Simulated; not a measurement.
# What PBE and CCSD(T) cost for C2H6LiN

C2H6LiN has 10 atoms, and is taken here as neutral and with spin multiplicity 1. A run at the CCSD(T)/def2-TZVPP level (196 basis functions) needed 76 s, on 2 threads of an Arm Neoverse V1. Every run below took under five minutes.

Neighbour distances include: C–N 1.45 to 1.51 Å, C–C 1.50 Å, Li–C 1.95 Å, N–H 1.02 Å. Single points, run with an electronic-structure code. Settings: def2-TZVPP (196 functions). Each one ran with 2 threads of an Arm Neoverse V1.
- PBE-D4: 2.4 s; energy −141.83874 hartree
- r²SCAN-D4: 4.7 s; energy −141.94688 hartree
- B3LYP-D4: 2.9 s; energy −142.05770 hartree
- PBE0-D4: 2.9 s; energy −141.85461 hartree, HOMO–LUMO gap 3.91 eV
- ωB97M-V: 11 s; energy −141.95471 hartree
- CCSD(T) (3 frozen orbitals): 76 s; energy −141.73467 hartree, correlation energy −0.68384 hartree

On like hardware and at like settings, r²SCAN-D4 took about 1.9 times as long as PBE-D4, ωB97M-V about 4.6 times and CCSD(T) about 31 times.

The CCSD(T) run was launched with `dft run in.yaml --threads 2 --pin off --events-out ev --progress --plain --max-ram 4352MiB`.

Times are wall-clock times, each measured once on a shared host, where other jobs can slow it. The times of the program are those of a development build of December 2026. Unless noted, its times include a search for a lower state from other starts. The results hold for the settings shown, and need not be converged.
